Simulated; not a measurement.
# The cost of calculations on Zr8O15

The system is a supercell of composition Zr8O15. A run at the HSE06 level (23 atoms, 1×1×1 shifted k mesh) finished in 14 s, on one NVIDIA H100 GPU and 2 threads of an AMD EPYC 7R13 (Zen 3), building on an earlier run. Every run below took under a minute.

Cell: 23 atoms, edges of 7.358 Å, angles of 121°, 121° and 88.2°, 12.05 Å³ per atom. Single points with forces, run with an electronic-structure code. Settings: a 1×1×1 shifted k mesh; no spin polarisation. Each run used one NVIDIA H100 GPU and 2 threads of an AMD EPYC 7R13 (Zen 3).

| Method | Basis | Gap (eV) | Largest force (eV/Å) | Wall time | Notes |
| --- | --- | --- | --- | --- | --- |
| PBE | PAW (an earlier set), 550 eV | 1.27 | 0.005 | 5.2 s |  |
| r²SCAN | PAW (an earlier set), 500 eV | 1.54 | 0.098 | 6.3 s |  |
| HSE06 | PAW (an earlier set), 420 eV | 2.26 | 0.182 | 14 s | started from an earlier run; also populations and analysis of states |

No ratio to PBE is drawn for r²SCAN or HSE06, since the runs differ in settings. At one k point in this cell, the results of HSE06 may be off.

Times are wall-clock times, each measured once on a shared host, where other jobs can slow it. Other jobs may have used the GPU too. The program was a development build of December 2026, and later builds may differ in speed. Gaps lie between the cell's highest filled and lowest empty level on the k mesh. The 1×1×1 mesh is coarse, and a denser one would cost more. Results belong to these settings; their convergence is not shown here.
